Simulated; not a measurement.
# ZrSi4H12O4: results and run times by method

ZrSi4H12O4 has 21 atoms, and is taken here as neutral and with spin multiplicity 1. A run at the RPA@PBE/def2-SVP level (219 basis functions) took 11 s, on 4 threads of an Arm Neoverse V2, building on an earlier run. Every run below took under a minute.

Neighbour distances: Zr–O 1.94 Å, Si–O 1.66 Å, Si–H 1.49 Å. Single points, computed with an electronic-structure code. Settings: no search from other starts; core potential; started from an earlier run. Each one ran with 4 threads of an Arm Neoverse V2.
- PBE-D4 (def2-SVP, 219 functions): 4.5 s; energy −1512.02700 hartree, HOMO–LUMO gap 5.90 eV
- r²SCAN-D4 (def2-TZVP, 384 functions): 16 s; energy −1513.52030 hartree, HOMO–LUMO gap 6.63 eV
- HF (def2-TZVP, 384 functions): 13 s; energy −1509.35527 hartree, HOMO–LUMO gap 13.86 eV
- PBE0-D4 (def2-SVP, 219 functions): 7.0 s; energy −1512.12533 hartree, HOMO–LUMO gap 8.09 eV
- MP2 (def2-SVP, 219 functions; 24 frozen orbitals): 6.0 s; energy −1509.93153 hartree, correlation energy −1.38179 hartree
- RPA@PBE (def2-SVP, 219 functions; 24 frozen orbitals): 11 s; energy −1510.68620 hartree, correlation energy −2.27050 hartree

No ratio to PBE-D4/def2-SVP is drawn for the higher levels, because of different settings or a start from an earlier run.

The RPA@PBE/def2-SVP run was launched with `dft run in.yaml --threads 4 --pin off --events-out ev --progress --plain --max-ram 6963MiB`.

Each time is the wall time of a single run on a host shared with other jobs, which makes it rough. The program was a development build of December 2026, and later builds may differ in speed. The results hold for the settings shown, and need not be converged.
